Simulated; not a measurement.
# What PBE and CCSD(T) cost for C2H6BO

C2H6BO has 10 atoms, and is taken here with a charge of +1 and with spin multiplicity 1. A run at the CCSD(T)/def2-TZVPP level (208 basis functions) finished in 73 s, on 2 threads of an Arm Neoverse V2. Every run below took under five minutes.

Neighbour distances include: C–O 1.50 Å, C–C 1.31 Å, B–C 1.55 Å, O–H 0.97 Å. Single points, run with an electronic-structure code. Settings: def2-TZVPP (208 functions). Hardware for each run: 2 threads of an Arm Neoverse V2.
- PBE-D4: 1.9 s; energy −179.36841 hartree
- r²SCAN-D4: 4.2 s; energy −179.49382 hartree
- B3LYP-D4: 2.6 s; energy −179.62032 hartree
- PBE0-D4: 2.6 s; energy −179.38642 hartree, HOMO–LUMO gap 7.05 eV
- ωB97M-V: 8.0 s; energy −179.51884 hartree
- CCSD(T) (4 frozen orbitals): 73 s; energy −179.22633 hartree, correlation energy −0.71177 hartree

At the same numerical settings on the same kind of machine, r²SCAN-D4 took about 2.2 times as long as PBE-D4, ωB97M-V about 4.2 times and CCSD(T) about 38 times.

The CCSD(T) run was launched with `dft run in.yaml --threads 2 --pin off --events-out ev --progress --plain --max-ram 4352MiB`.

Times are wall-clock times, each measured once on a host shared with other jobs, which makes it rough. The program was a development build of December 2026, and later builds may differ in speed. Unless noted, its times include a search for a lower state from other starts. Results belong to these settings; their convergence is not shown here.
